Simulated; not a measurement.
# CH4ClGaSi: results and run times by method

CH4ClGaSi (SMILES Cl[SiH2][CH2][Ga]) has 8 atoms, and is taken here as neutral and with spin multiplicity 3, which need not be its ground state. A run at the PBE0/def2-TZVPD level (216 basis functions) finished in 16 s, on 2 threads of an Arm Neoverse V2. Every run below took under a minute.

Neighbour distances include: Ga–C 2.16 Å, Si–Cl 2.17 Å, Si–C 1.85 Å, Si–H 1.50 Å. Single point, computed with an electronic-structure code. Settings: def2-TZVPD (216 functions); unrestricted. PBE0 took 16 s on 2 threads of an Arm Neoverse V2. Result: energy −2714.47946 hartree.

Another geometry was used too. Neighbour distances include: Ga–C 2.17 Å, Si–Cl 2.05 Å, Si–C 1.88 Å, Si–H 1.47 Å. Single point, run with an electronic-structure code. Settings: def2-SVP (102 functions); unrestricted; no search from other starts. r²SCAN-D4 took 5.4 s on 2 threads of an Arm Neoverse V2. Result: energy −2714.41367 hartree.

The PBE0/def2-TZVPD run was launched with `dft run input.yaml --threads 2 --pin off --max-ram 4350MiB --events-out events.jsonl --progress --plain --runs-dir runs`.

Times are wall-clock times, each measured once on a shared host, where other jobs can slow it. The times of the program are those of a development build of December 2026. Unless noted, its times include a search for a lower state from other starts. The results hold for the settings shown, and need not be converged.
